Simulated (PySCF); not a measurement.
# LuH6S3 at 3 levels of theory: results, times and hardware

LuH6S3 has 10 atoms, and is taken here with a charge of +3 and with spin multiplicity 1. A run at the CAM-B3LYP level (117 basis functions) took 12 s in PySCF, on 2 threads of an Arm Neoverse V1, building on an earlier run. Every run below took under a minute.

Neighbour distances: Lu–S 2.75 to 2.76 Å, S–H 1.37 Å. Single points with forces, computed with PySCF 2.14.0. Settings: Lu lcecp-1-SVP with ECP60, S def2-SVP, H def2-SVP (117 functions); density fitting; 14 f electrons in the core, outside the multiplicity; started from an earlier run. Each one ran with 2 threads of an Arm Neoverse V1.

| Method | Energy (hartree) | HOMO–LUMO gap (eV) | Wall time |
| --- | --- | --- | --- |
| BP86 | −1236.82835 | 3.56 | 8.9 s |
| PBE | −1236.12918 | 3.50 | 8.8 s |
| CAM-B3LYP | −1236.63773 | 7.85 | 12 s |

No ratio to PBE is drawn for CAM-B3LYP, because of a start from an earlier run.

The CAM-B3LYP run was launched with `OMP_NUM_THREADS=2 python run.py`.

Times are wall-clock times, each measured once on a shared host, where other jobs can slow it. The results hold for the settings shown, and need not be converged.
